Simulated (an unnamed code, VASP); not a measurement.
# What r²SCAN cost for RhSbSe3

The system is a crystal of composition RhSbSe3. A relaxation of cell and atoms at the r²SCAN+rVV10 level (10 atoms, 4×4×4 k mesh) finished in 2.4 h in VASP, with 1 MPI rank on an Intel Xeon (Emerald Rapids).

Starting cell: 10 atoms, space group R3c, edges of 6.757 Å, angles of 60.8°, 22.23 Å³ per atom. Relaxation of cell and atoms, computed with VASP 6.6.1. Settings: plane waves to 550 eV with PAW (Rh_pv, Sb, Se); a 4×4×4 k mesh; no spin polarisation. r²SCAN+rVV10 took 2.4 h with 1 MPI rank on an Intel Xeon (Emerald Rapids). Result: relaxed volume 22.79 Å³/atom, no gap.

The time of r²SCAN+rVV10 includes a first relaxation with PBE, which took 26 min.

Starting cell: 10 atoms, space group R3c, edges of 7.184 Å, angles of 58.7°, 25.46 Å³ per atom. Relaxation of cell and atoms, computed with the unnamed code. Further output: fields on a grid. Settings: plane waves to 420 eV with PAW; a 4×4×4 k mesh; no spin polarisation; PBEsol. Result: relaxed volume 22.23 Å³/atom, no gap.

Each step of the r²SCAN+rVV10 run was launched with `mpirun -np 1 vasp_std > vasp.out`.

Each time is the wall time of a single run on a host shared with other jobs, which makes it rough. The results hold for the settings shown, and need not be converged.
